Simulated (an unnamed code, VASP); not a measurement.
PBEsol and r²SCAN for SrSiH6

The system is a periodic cell of composition SrSiH6. A relaxation of cell and atoms at the r²SCAN+rVV10 level (8 atoms, 6×8×6 k mesh) took 75 s in the unnamed code, on 4 threads of an Arm Neoverse V2.

Starting cell: 8 atoms, space group P-1, edges of 4.733, 4.189 and 5.550 Å, angles of 52.3°, 80° and 61.9°, 9.47 Å³ per atom. Relaxation of cell and atoms, run with the unnamed code. Settings: plane waves to 500 eV with PAW; a 6×8×6 k mesh; no spin polarisation. r²SCAN+rVV10 took 75 s on 4 threads of an Arm Neoverse V2. Result: relaxed volume 9.88 Å³/atom, gap 2.01 eV.

The cell is the same as at the start above. Single point with forces, stress and fields on a grid, run with VASP 6.6.1. Settings: plane waves to 520 eV with PAW (H, Si, Sr_sv); a 6×6×4 k mesh; no spin polarisation; PBEsol with 1 MPI rank on a virtual AMD Turin. Result: gap 1.46 eV, pressure 0.1 GPa, largest force 0.008 eV/Å.

A busy host probably lengthened the run of PBEsol.

The r²SCAN+rVV10 run was launched with:
    dft run input.yaml --threads 4 --pin off --max-ram 4608MiB --backend cpu --events-out ev --progress --plain --runs-dir out

Times are wall-clock times, each measured once on a host shared with other jobs, which makes it rough. The unnamed code was a development build of December 2026, and later builds may differ in speed. Gaps are read on the k mesh, which can miss the band edges. Results belong to these settings; their convergence is not shown here.
